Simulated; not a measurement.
# What LDA and B3LYP5 cost for CH6NSSb

CH6NSSb has 10 atoms, and is taken here with a charge of −1 and with spin multiplicity 2. A run at the B3LYP5/def2-SVPD level (147 basis functions) needed 13 s, on 4 threads of an AMD EPYC 7R43 (Zen 3).

Neighbour distances include: Sb–N 2.04 Å, C–Sb 2.17 Å, C–S 1.80 Å, Sb–H 1.72 Å. Single point with forces, computed with an electronic-structure code. Settings: def2-SVPD (147 functions); restricted open-shell; no search from other starts; core potential. B3LYP5 took 13 s on 4 threads of an AMD EPYC 7R43 (Zen 3). Result: energy −734.55783 hartree.

Another geometry was used too. Neighbour distances include: Sb–N 2.01 Å, C–Sb 1.99 Å, C–S 2.05 Å, Sb–H 1.70 Å. The geometry need not be a minimum. Single point with forces, computed with an electronic-structure code. Settings: def2-TZVPP (238 functions); unrestricted; core potential. LDA took 15 s on 4 threads of an AMD EPYC 7R43 (Zen 3). Result: energy −732.28955 hartree.

The B3LYP5/def2-SVPD run was launched with `dft run in.yaml --threads 4 --pin off --events-out ev --progress --plain --max-ram 10444MiB`.

Each time is the wall time of a single run on a shared host, where other jobs can slow it. The times of the program are those of a development build of December 2026. Unless noted, its times include a search for a lower state from other starts. The results hold for the settings shown, and need not be converged.
